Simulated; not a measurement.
# C3H9FOSi2: results and run times by method

C3H9FOSi2 (SMILES F[SiH]1CCC[SiH2]O1) has 16 atoms, and is taken here as neutral and with spin multiplicity 1. A run at the CCSD(T)/def2-SVP level (151 basis functions) took 33 s, on 4 threads of an Arm Neoverse V2.

Neighbour distances include: Si–F 1.63 Å, Si–O 1.65 to 1.68 Å, Si–C 1.87 to 1.88 Å, C–C 1.54 Å. Single points, computed with an electronic-structure code. Each run used 4 threads of an Arm Neoverse V2.

| Method | Basis | Energy (hartree) | Correlation energy (hartree) | Wall time | Notes |
| --- | --- | --- | --- | --- | --- |
| MP2 | def2-TZVPP (365 functions) | −872.58467 | −1.23645 | 11 s | 15 frozen orbitals |
| CCSD(T) | def2-SVP (151 functions) | −871.84980 | −1.07167 | 33 s | 15 frozen orbitals |

No cost ratio is given, since the runs differ in settings.

Another geometry was used too. Neighbour distances include: Si–F 1.61 Å, Si–O 1.62 to 1.64 Å, Si–C 1.90 Å, C–C 1.53 to 1.54 Å. Single point, run with an electronic-structure code. Settings: def2-SVP (151 functions); no search from other starts. r²SCAN-D4 took 2.4 s on 4 threads of an Arm Neoverse V2. Result: energy −873.33985 hartree.

The CCSD(T)/def2-SVP run was launched with `dft run input.yaml --threads 4 --pin off --max-ram 7830MiB --events-out events.jsonl --progress --plain --runs-dir runs`.

Each time is the wall time of a single run on a host shared with other jobs, which makes it rough. The times of the program are those of a development build of December 2026. Unless noted, its times include a search for a lower state from other starts. The results hold for the settings shown, and need not be converged.
